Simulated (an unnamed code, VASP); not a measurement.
# How long does HSE06 take for Ga8CN7?

The system is a supercell of composition Ga8CN7 with a charge of −1 per cell. A relaxation of the atoms at the HSE06 level (16 atoms, 2×2×2 k mesh) needed 55 s in the unnamed code, on 8 threads of an Intel Xeon Platinum 8488C (Sapphire Rapids).

Starting cell: 16 atoms, edges of 5.178, 6.369 and 6.369 Å, angles of 120°, 90° and 90°, 11.37 Å³ per atom. Relaxation of the atoms, computed with the unnamed code. Further output: fields on a grid. Settings: plane waves to 420 eV with PAW; a 2×2×2 k mesh; no spin polarisation. HSE06 took 55 s on 8 threads of an Intel Xeon Platinum 8488C (Sapphire Rapids). Result: gap 2.75 eV.

Another structure of this composition: 16 atoms, edges of 5.243, 6.437 and 6.437 Å, angles of 120°, 90° and 90°, 11.76 Å³ per atom. Single point with forces and stress, run with VASP 6.6.1. Settings: plane waves to 520 eV with PAW (C, Ga_d, N); a 3×3×3 k mesh; no spin polarisation; PBE. Result: largest force 0.019 eV/Å.

The HSE06 run was launched with `dft run input.yaml --threads 8 --pin off --max-ram 20480MiB --backend cpu --events-out ev --progress --plain --runs-dir out`.

Times are wall-clock times, each measured once on a shared host, where other jobs can slow it. The unnamed code was a development build of December 2026, and later builds may differ in speed. Gaps lie between the cell's highest filled and lowest empty level on the k mesh. Results belong to these settings; their convergence is not shown here.
